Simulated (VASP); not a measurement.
# AuCd at 2 levels of theory: results, times and hardware

The system is a crystal of composition AuCd. A run at the r²SCAN level (2 atoms, 21×21×12 k mesh) finished in 5.5 min in VASP, with 1 MPI rank on an Intel Xeon. Every run below took under ten minutes.

Cell: 2 atoms, space group P-6m2, edges of 3.090, 3.090 and 4.601 Å, angles of 90°, 90° and 120°, 19.03 Å³ per atom. Single points with forces and stress, run with VASP 6.6.1. Settings: no spin polarisation.

| Method | Basis | k mesh | Gap (eV) | Pressure (GPa) | Wall time | Hardware |
| --- | --- | --- | --- | --- | --- | --- |
| PBE | PAW (Au, Cd), 520 eV | 15×15×10 | none | 3.1 | 31 s | 1 MPI rank, Intel Xeon Platinum 8559C (Emerald Rapids) |
| r²SCAN | PAW (Au, Cd), 550 eV | 21×21×12 | none | 0.1 | 5.5 min | 1 MPI rank, Intel Xeon |

No cost ratio is given, since the runs differ in hardware and settings. The time of r²SCAN includes a first step with PBE, which took 66 s.

Each step of the r²SCAN run was launched with `mpirun -np 1 vasp_std > vasp.out`.

Each time is the wall time of a single run on a shared host, where other jobs can slow it. Results belong to these settings; their convergence is not shown here.
